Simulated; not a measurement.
# How long does r²SCAN take for Ta16N16H?

The system is a supercell of composition Ta16N16H. A run at the r²SCAN level (33 atoms, 3×3×3 k mesh) finished in 11 s, on 8 threads of an Intel Xeon 6975P-C (Granite Rapids).

Cell: 33 atoms, edges of 7.648 Å, angles of 109.5°, 10.44 Å³ per atom. Single points with forces, run with an electronic-structure code. Settings: a 3×3×3 k mesh; no spin polarisation. Each one ran with 8 threads of an Intel Xeon 6975P-C (Granite Rapids).
- LDA (plane waves to 420 eV with PAW (an earlier set)): 7.0 s; no gap, largest force 0.142 eV/Å
- PBEsol (plane waves to 420 eV with PAW (an earlier set)): 6.2 s; no gap, largest force 0.072 eV/Å
- r²SCAN (plane waves to 500 eV with PAW (an earlier set)): 11 s; no gap, largest force 0.299 eV/Å

No ratio to LDA is drawn for r²SCAN, since the runs differ in settings.

The r²SCAN run was launched with `dft run input.yaml --threads 8 --pin off --max-ram 18841MiB --backend cpu --events-out ev --progress --plain --runs-dir out`.

Each time is the wall time of a single run on a shared host, where other jobs can slow it. The times of the program are those of a development build of December 2026. The results hold for the settings shown, and need not be converged.
